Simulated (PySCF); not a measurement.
# The cost of calculations on C6H10

C6H10 (SMILES CCC1=C(C)C1) has 16 atoms, and is taken here as neutral and with spin multiplicity 1. An NMR calculation at the PBE0/6-311+G(2d,p) level (222 basis functions) needed 21 s in PySCF, on 1 thread of an Arm Neoverse V2. Every run below took under a minute.

Neighbour distances: C–C 1.30 to 1.53 Å, C–H 1.09 to 1.10 Å. NMR calculations, run with PySCF 2.14.0 (with in-house routines). Settings: density fitting.

| Method | Basis | Mean C shielding (ppm) | Mean H shielding (ppm) | HOMO–LUMO gap (eV) | Wall time | Hardware | Notes |
| --- | --- | --- | --- | --- | --- | --- | --- |
| LDA | pcSseg-0 (74 functions) | 141.6 | 30.92 | 5.23 | 4.9 s | 1 thread, Intel Xeon 6975P-C (Granite Rapids) | also field gradients |
| PBE0 | 6-311+G(2d,p) (222 functions) | 139.8 | 30.17 | 6.90 | 21 s | 1 thread, Arm Neoverse V2 | continuum solvent, chloroform |

No ratio is drawn from the two times, since the runs differ in hardware and settings.

Each time is the wall time of a single run on a shared host, where other jobs can slow it. The results hold for the settings shown, and need not be converged.
